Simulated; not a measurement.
# MoHSF5: results and run times by method

MoHSF5 has 8 atoms, and is taken here with a charge of +1 and with spin multiplicity 2. A run at the CCSD(T)/def2-SVP level (124 basis functions) finished in 78 s, on 4 threads of an Intel Xeon Platinum 8488C (Sapphire Rapids), building on an earlier run.

Neighbour distances: Mo–S 2.37 Å, Mo–F 1.83 to 1.85 Å, S–H 1.35 Å. Single points, computed with an electronic-structure code. Settings: unrestricted; no search from other starts; core potential. Each run used 4 threads of an Intel Xeon Platinum 8488C (Sapphire Rapids).

| Method | Basis | Energy (hartree) | Correlation energy (hartree) | Wall time | Notes |
| --- | --- | --- | --- | --- | --- |
| PBE-D4 | def2-TZVP (238 functions) | −965.69267 | – | 3.0 s | started from an earlier run |
| PBE0-D4 | def2-TZVP (238 functions) | −965.61251 | – | 6.0 s |  |
| PBE-QIDH | def2-TZVP (238 functions) | −965.35082 | – | 9.0 s | 10 frozen orbitals; started from an earlier run |
| CCSD(T) | def2-SVP (124 functions) | −963.48571 | −1.54918 | 78 s | 10 frozen orbitals; started from an earlier run |

No ratio to PBE-D4/def2-TZVP is drawn for PBE0-D4/def2-TZVP, PBE-QIDH/def2-TZVP or CCSD(T)/def2-SVP, because of different settings or a start from an earlier run.

The CCSD(T)/def2-SVP run was launched with `dft run in.yaml --threads 4 --pin off --events-out ev --progress --plain --max-ram 4787MiB`.

Times are wall-clock times, each measured once on a shared host, where other jobs can slow it. The program was a development build of December 2026, and later builds may differ in speed. The results hold for the settings shown, and need not be converged.
